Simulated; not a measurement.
# Timings for Al2SiO5: PBE, r²SCAN and more

The system is a crystal of composition Al2SiO5. A relaxation of cell and atoms at the r²SCAN level (16 atoms, 8×8×4 k mesh) took 67 s, on 8 threads of an Arm Neoverse V2. Every run below took under five minutes.

Starting cell: 16 atoms, space group Cmcm, edges of 4.974, 4.974 and 9.171 Å, angles of 90°, 90° and 138°, 9.49 Å³ per atom. Relaxations of cell and atoms, computed with an electronic-structure code. Settings: an 8×8×4 k mesh; no spin polarisation.

| Method | Basis | Relaxed volume (Å³/atom) | Gap (eV) | Wall time | Hardware | Notes |
| --- | --- | --- | --- | --- | --- | --- |
| PBE | PAW (an earlier set), 420 eV | 9.49 | 5.48 | 13 s | 8 threads, Intel Xeon 6975P-C (Granite Rapids) | also fields on a grid |
| PBEsol | PAW (an earlier set), 420 eV | 9.29 | 5.61 | 26 s | 8 threads, Intel Xeon 6975P-C (Granite Rapids) | also fields on a grid |
| r²SCAN | PAW (an earlier set), 500 eV | 9.20 | 6.59 | 67 s | 8 threads, Arm Neoverse V2 |  |

No ratio to PBE is drawn for r²SCAN, since the runs differ in hardware and settings.

The r²SCAN run was launched with `dft run input.yaml --threads 8 --pin off --max-ram 22528MiB --backend cpu --events-out ev --progress --plain --runs-dir out`.

Each time is the wall time of a single run on a host shared with other jobs, which makes it rough. The times of the program are those of a development build of December 2026. Gaps are read on the k mesh, which can miss the band edges. The results hold for the settings shown, and need not be converged.
